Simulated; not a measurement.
# The cost of calculations on Ba2HfO4

The system is a crystal of composition Ba2HfO4. A relaxation of cell and atoms at the r²SCAN+rVV10 level (7 atoms, 8×8×8 k mesh) finished in 1.9 min, on 4 threads of an Arm Neoverse V1. Every run below took under five minutes.

Starting cell: 7 atoms, space group R-3m, edges of 12.066 Å, angles of 17.1°, 18.93 Å³ per atom. Relaxation of cell and atoms, computed with an electronic-structure code. Further output: fields on a grid. Settings: plane waves to 500 eV with PAW; an 8×8×8 k mesh; no spin polarisation. r²SCAN+rVV10 took 1.9 min on 4 threads of an Arm Neoverse V1. Result: relaxed volume 18.34 Å³/atom, no gap.

Starting cell: 7 atoms, space group R-3m, edges of 11.413 Å, angles of 17.5°, 16.76 Å³ per atom. Relaxation of cell and atoms, computed with an electronic-structure code. Settings: plane waves to 420 eV with PAW; an 8×8×8 k mesh; no spin polarisation. PBEsol took 93 s on 4 threads of an Arm Neoverse V1. Result: relaxed volume 18.93 Å³/atom, no gap.

The r²SCAN+rVV10 run was launched with `dft run input.yaml --threads 4 --pin off --max-ram 4608MiB --backend cpu --events-out ev --progress --plain --runs-dir out`.

Times are wall-clock times, each measured once on a host shared with other jobs, which makes it rough. The program was a development build of December 2026, and later builds may differ in speed. The results hold for the settings shown, and need not be converged.
